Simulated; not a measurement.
# What HF and r²SCAN cost for BSiHCl2F2

BSiHCl2F2 (SMILES FB[Si](F)(Cl)Cl) has 7 atoms, and is taken here as neutral and with spin multiplicity 1. A run at the r²SCAN-D4/def2-SVP level (101 basis functions) took 1.7 s, on 1 thread of an Intel Xeon 6975P-C (Granite Rapids). Every run below took under ten seconds.

Neighbour distances include: Si–Cl 2.02 Å, Si–F 1.63 Å, B–Si 1.97 Å, B–F 1.31 Å. Single points, run with an electronic-structure code. Each one ran with 1 thread of an Intel Xeon 6975P-C (Granite Rapids).

| Method | Basis | Energy (hartree) | HOMO–LUMO gap (eV) | Wall time | Notes |
| --- | --- | --- | --- | --- | --- |
| r²SCAN-D4 | def2-SVP (101 functions) | −1434.48746 | 4.60 | 1.7 s | no search from other starts |
| HF | STO-3G (43 functions) | −1415.97381 | – | 0.26 s |  |

No ratio is drawn from the two times, since the runs differ in settings.

The r²SCAN-D4/def2-SVP run was launched with `dft run input.yaml --threads 1 --pin off --max-ram 2610MiB --events-out events.jsonl --progress --plain --runs-dir runs`.

Times are wall-clock times, each measured once on a shared host, where other jobs can slow it. The program was a development build of December 2026, and later builds may differ in speed. Unless noted, its times include a search for a lower state from other starts. Results belong to these settings; their convergence is not shown here.
